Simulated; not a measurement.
# What PBE and CCSD(T) cost for GeSi3H10

GeSi3H10 (SMILES [SiH3][GeH]([SiH3])[SiH3]) has 14 atoms, and is taken here as neutral and with spin multiplicity 1. A run at the CCSD(T)/def2-TZVPP level (314 basis functions) needed 21 min, on 4 threads of an Arm Neoverse V1.

Neighbour distances: Ge–Si 2.38 Å, Ge–H 1.54 Å, Si–H 1.49 Å. Single points, computed with an electronic-structure code. Each run used 4 threads of an Arm Neoverse V1.

| Method | Basis | Energy (hartree) | Correlation energy (hartree) | HOMO–LUMO gap (eV) | Dipole (D) | Wall time | Notes |
| --- | --- | --- | --- | --- | --- | --- | --- |
| BLYP-D4 | def2-TZVPP (314 functions) | −2951.56768 | – | 5.84 | – | 4.1 s |  |
| revPBE-D4 | def2-TZVPP (314 functions) | −2951.20982 | – | 5.94 | – | 4.1 s |  |
| B97M-V | def2-TZVPP (314 functions) | −2950.91293 | – | 6.42 | – | 20 s |  |
| r²SCAN-D4 | def2-TZVPP (314 functions) | −2951.43169 | – | 6.45 | 0.07 | 9.5 s | also forces |
| HSE06-D4 | def2-TZVPP (314 functions) | −2950.87540 | – | 6.98 | – | 8.5 s |  |
| LC-ωPBE | def2-TZVPP (314 functions) | −2950.98122 | – | 12.26 | – | 6.0 s |  |
| PBE0-D4 | def2-TZVPP (314 functions) | −2950.89674 | – | 7.73 | – | 7.5 s |  |
| B2PLYP | def2-TZVPP (314 functions) | −2950.77501 | – | – | – | 12 s | 24 frozen orbitals |
| MP2 | def2-QZVPP (599 functions) | −2949.03460 | −0.94464 | – | – | 57 s | 24 frozen orbitals |
| RPA@PBE | def2-TZVPP (314 functions) | −2949.16562 | −1.22307 | – | – | 11 s | 24 frozen orbitals |
| CCSD(T) | def2-TZVPP (314 functions) | −2948.77503 | −0.75357 | – | – | 21 min | 24 frozen orbitals |

With matching settings and hardware, B2PLYP/def2-TZVPP took about 2.9 times as long as BLYP-D4/def2-TZVPP, RPA@PBE/def2-TZVPP about 2.6 times and CCSD(T)/def2-TZVPP about 300 times. No ratio to BLYP-D4/def2-TZVPP is drawn for r²SCAN-D4/def2-TZVPP or MP2/def2-QZVPP, since the runs differ in settings.

Another geometry was used too. Neighbour distances: Ge–Si 2.38 Å, Ge–H 1.54 Å, Si–H 1.49 to 1.50 Å. Single points, run with an electronic-structure code. Settings: no search from other starts; started from an earlier run.

| Method | Basis | Energy (hartree) | Correlation energy (hartree) | HOMO–LUMO gap (eV) | Dipole (D) | Wall time | Hardware | Notes |
| --- | --- | --- | --- | --- | --- | --- | --- | --- |
| PBE-D4 | def2-TZVP (219 functions) | −2950.74310 | – | 5.88 | 0.12 | 3.9 s | 2 threads, AMD EPYC 7R13 (Zen 3) | also forces |
| PBE0-D4 | def2-TZVPD (273 functions) | −2950.89584 | – | 7.59 | – | 19 s | 1 × NVIDIA H100 + 2 threads, AMD EPYC 7R13 (Zen 3) |  |
| CCSD(T) | def2-TZVP (219 functions) | −2948.74314 | −0.72383 | – | – | 15 s | 1 × NVIDIA H100 + 2 threads, AMD EPYC 7R13 (Zen 3) | 24 frozen orbitals |

No ratio to PBE-D4/def2-TZVP is drawn for PBE0-D4/def2-TZVPD or CCSD(T)/def2-TZVP, since the runs differ in hardware and settings.

The CCSD(T)/def2-TZVPP run was launched with `dft run in.yaml --threads 4 --pin off --events-out ev --progress --plain --max-ram 11315MiB`.

Each time is the wall time of a single run on a shared host, where other jobs can slow it. Other jobs may have used the GPU too. The times of the program are those of a development build of December 2026. Unless noted, its times include a search for a lower state from other starts. The results hold for the settings shown, and need not be converged.
